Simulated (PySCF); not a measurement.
# Timings for C4H10Al: KT2 and PBE0

C4H10Al (SMILES [AlH3-][CH]1CCC1) has 15 atoms, and is taken here with a charge of −1 and with spin multiplicity 1. An NMR calculation at the PBE0/pcSseg-1 level (142 basis functions) took 7.9 s in PySCF, on 1 thread of an AMD EPYC 9R14 (Zen 4). Every run below took under a minute.

Neighbour distances: Al–C 2.07 Å, C–C 1.53 to 1.55 Å, Al–H 1.62 Å, C–H 1.09 to 1.10 Å. NMR calculation with field gradients, run with PySCF 2.14.0 (with in-house routines). Settings: pcSseg-1 (142 functions); density fitting. KT2 took 22 s on 1 thread of an Intel Xeon Platinum 8488C (Sapphire Rapids). Result: mean C shielding 155.4 ppm, mean H shielding 28.83 ppm, HOMO–LUMO gap 4.97 eV.

Another geometry was used too. Neighbour distances: Al–C 2.13 Å, C–C 1.55 to 1.61 Å, Al–H 1.52 to 1.67 Å, C–H 1.05 to 1.15 Å. The geometry need not be a minimum. NMR calculation, run with PySCF 2.14.0 (with in-house routines). Settings: pcSseg-1 (142 functions); density fitting. PBE0 took 7.9 s on 1 thread of an AMD EPYC 9R14 (Zen 4). Result: mean C shielding 156.3 ppm, mean H shielding 28.76 ppm, HOMO–LUMO gap 6.72 eV.

Times are wall-clock times, each measured once on a host shared with other jobs, which makes it rough. Results belong to these settings; their convergence is not shown here.
